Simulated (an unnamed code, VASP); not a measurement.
# What r²SCAN cost for AuBF4

The system is a crystal of composition AuBF4. A relaxation of cell and atoms at the r²SCAN+rVV10 level (6 atoms, 4×4×8 k mesh) took 92 s in the unnamed code, on 2 threads of an Arm Neoverse V2.

Starting cell: 6 atoms, space group Cmmm, edges of 5.810, 5.810 and 2.992 Å, angles of 90°, 90° and 109.6°, 15.85 Å³ per atom. Relaxation of cell and atoms, run with the unnamed code. Further output: fields on a grid. Settings: plane waves to 500 eV with PAW; a 4×4×8 k mesh; no spin polarisation. r²SCAN+rVV10 took 92 s on 2 threads of an Arm Neoverse V2. Result: relaxed volume 13.79 Å³/atom, gap 1.41 eV.

The cell is the same as at the start above. Single point with forces and stress, computed with VASP 6.6.1. Settings: plane waves to 600 eV with PAW (Au, B, F); a 4×4×6 k mesh; no spin polarisation; PBEsol. Result: gap 1.19 eV, pressure 0.2 GPa, largest force 0.309 eV/Å.

The r²SCAN+rVV10 run was launched with `dft run input.yaml --threads 2 --pin off --max-ram 2211MiB --backend cpu --events-out ev --progress --plain --runs-dir out`.

Each time is the wall time of a single run on a shared host, where other jobs can slow it. The unnamed code was a development build of December 2026, and later builds may differ in speed. Gaps are read on the k mesh, which can miss the band edges. Results belong to these settings; their convergence is not shown here.
